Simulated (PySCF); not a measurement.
# What PBE and B3LYP cost for C2H10BOP

C2H10BOP (SMILES CCO[BH2-][PH3+]) has 15 atoms, and is taken here as neutral and with spin multiplicity 1. An NMR calculation at the B3LYP/pcSseg-1 level (142 basis functions) finished in 11 s in PySCF, on 1 thread of an Arm Neoverse V2. Every run below took under a minute.

Neighbour distances include: B–P 1.99 Å, C–O 1.40 Å, B–O 1.43 Å, C–C 1.51 Å. NMR calculations, run with PySCF 2.14.0 (with in-house routines). Settings: pcSseg-1 (142 functions); density fitting.
- KT2: 16 s on 1 thread of an Arm Neoverse V2; mean C shielding 138.9 ppm, mean H shielding 28.17 ppm, HOMO–LUMO gap 4.40 eV
- PBE: 15 s on 1 thread of an Arm Neoverse V2; mean C shielding 135.0 ppm, mean H shielding 28.16 ppm, HOMO–LUMO gap 4.29 eV
- B3LYP: 11 s on 1 thread of an Arm Neoverse V2; mean C shielding 134.8 ppm, mean H shielding 28.48 ppm, HOMO–LUMO gap 6.26 eV
- PBE0: 12 s on 1 thread of an Arm Neoverse V1; mean C shielding 141.2 ppm, mean H shielding 28.36 ppm, HOMO–LUMO gap 6.69 eV

With matching settings and hardware, B3LYP took about 0.68 times as long as PBE. A ratio under one can come from fewer iterations or a quieter host. No ratio to PBE is drawn for PBE0, since the runs differ in hardware.

Each time is the wall time of a single run on a host shared with other jobs, which makes it rough. Results belong to these settings; their convergence is not shown here.
